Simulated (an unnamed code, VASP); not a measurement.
# The cost of calculations on PbO2

The system is a crystal of composition PbO2. A run at the HSE06 level (3 atoms, 6×6×6 k mesh) took 30 s in the unnamed code, on 2 threads of an Arm Neoverse N1.

Cell: 3 atoms, space group Fm-3m, edges of 3.759 Å, angles of 60°, 12.52 Å³ per atom. Single points with forces and stress, computed with the unnamed code. Settings: no spin polarisation.

| Method | Basis | k mesh | Gap (eV) | Pressure (GPa) | Wall time | Hardware | Notes |
| --- | --- | --- | --- | --- | --- | --- | --- |
| PBE | PAW, 420 eV | 8×8×8 | none | 7.6 | 2.2 s | 2 threads, Arm Neoverse N1 | also bands on a path |
| r²SCAN | PAW, 500 eV | 6×6×6 | none | 0.0 | 1.1 s | 4 threads, Arm Neoverse V1 |  |
| HSE06 | PAW, 420 eV | 6×6×6 | none | −4.4 | 30 s | 2 threads, Arm Neoverse N1 |  |

No ratio to PBE is drawn for r²SCAN or HSE06, since the runs differ in hardware or settings.

Starting cell: 3 atoms, space group Fm-3m, edges of 3.635 Å, angles of 60°, 11.32 Å³ per atom. Relaxations of cell and atoms, run with VASP 6.6.1. Settings: no spin polarisation.

| Method | Basis | k mesh | Relaxed volume (Å³/atom) | Gap (eV) |
| --- | --- | --- | --- | --- |
| PBEsol | PAW (O, Pb_d), 600 eV | 6×6×6 | 12.60 | none |
| r²SCAN | PAW (O, Pb_d), 660 eV | 7×7×7 | 12.62 | none |

The HSE06 run was launched with `dft run input.yaml --threads 2 --pin off --max-ram 2211MiB --backend cpu --events-out ev --progress --plain --runs-dir out`.

Each time is the wall time of a single run on a host shared with other jobs, which makes it rough. The unnamed code was a development build of December 2026, and later builds may differ in speed. Results belong to these settings; their convergence is not shown here.
